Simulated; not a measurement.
# What HF and r²SCAN cost for C3H5F2In

C3H5F2In has 11 atoms, and is taken here as neutral and with spin multiplicity 1. A run at the r²SCAN-D4/def2-SVP level (121 basis functions) finished in 2.3 s, on 2 threads of an Arm Neoverse V2. Every run below took under ten seconds.

Neighbour distances: In–C 2.37 Å, C–F 1.46 to 1.47 Å, C–C 1.51 to 1.52 Å, C–H 1.09 Å. Single points, run with an electronic-structure code. Each run used 2 threads of an Arm Neoverse V2.
- r²SCAN-D4 (def2-SVP, 121 functions; no search from other starts; core potential): 2.3 s; energy −506.79922 hartree, HOMO–LUMO gap 3.23 eV
- HF (STO-3G, 57 functions): 0.44 s; energy −5994.02200 hartree

No ratio is drawn from the two times, since the runs differ in settings.

The r²SCAN-D4/def2-SVP run was launched with `dft run input.yaml --threads 2 --pin off --max-ram 5220MiB --events-out events.jsonl --progress --plain --runs-dir runs`.

Each time is the wall time of a single run on a host shared with other jobs, which makes it rough. The program was a development build of December 2026, and later builds may differ in speed. Unless noted, its times include a search for a lower state from other starts. Results belong to these settings; their convergence is not shown here.
